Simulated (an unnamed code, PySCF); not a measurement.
The cost of calculations on CH11Ge2NSi

CH11Ge2NSi (SMILES C[NH][GeH2][GeH2][SiH3]) has 16 atoms, and is taken here as neutral and with spin multiplicity 1.

Neighbour distances include: Ge–Ge 2.42 Å, Ge–Si 2.35 Å, Ge–N 1.83 Å, C–N 1.45 Å. Single points, run with the unnamed code. Each one ran with 4 threads of an Arm Neoverse V2.

Method     Basis                     Energy (hartree)  Wall time  Notes
r²SCAN-D4  def2-SVP (165 functions)  −4542.18847       2.4 s      no search from other starts
HF         STO-3G (66 functions)     −4486.73779       0.32 s

No cost ratio is given, since the runs differ in settings.

Another geometry was used too. Neighbour distances include: Ge–Ge 2.39 Å, Ge–Si 2.35 Å, Ge–N 1.83 Å, C–N 1.45 Å. NMR calculation with field gradients and fields on a grid, computed with PySCF 2.14.0 (with in-house routines). Settings: pcSseg-1 (195 functions); density fitting. PBE0 result: mean C shielding 149.0 ppm, mean H shielding 28.46 ppm, HOMO–LUMO gap 6.23 eV.

The r²SCAN-D4/def2-SVP run was launched with:
    dft run input.yaml --threads 4 --pin off --max-ram 7830MiB --events-out events.jsonl --progress --plain --runs-dir runs

Each time is the wall time of a single run on a shared host, where other jobs can slow it. The unnamed code was a development build of December 2026, and later builds may differ in speed. Unless noted, its times include a search for a lower state from other starts. Results belong to these settings; their convergence is not shown here.
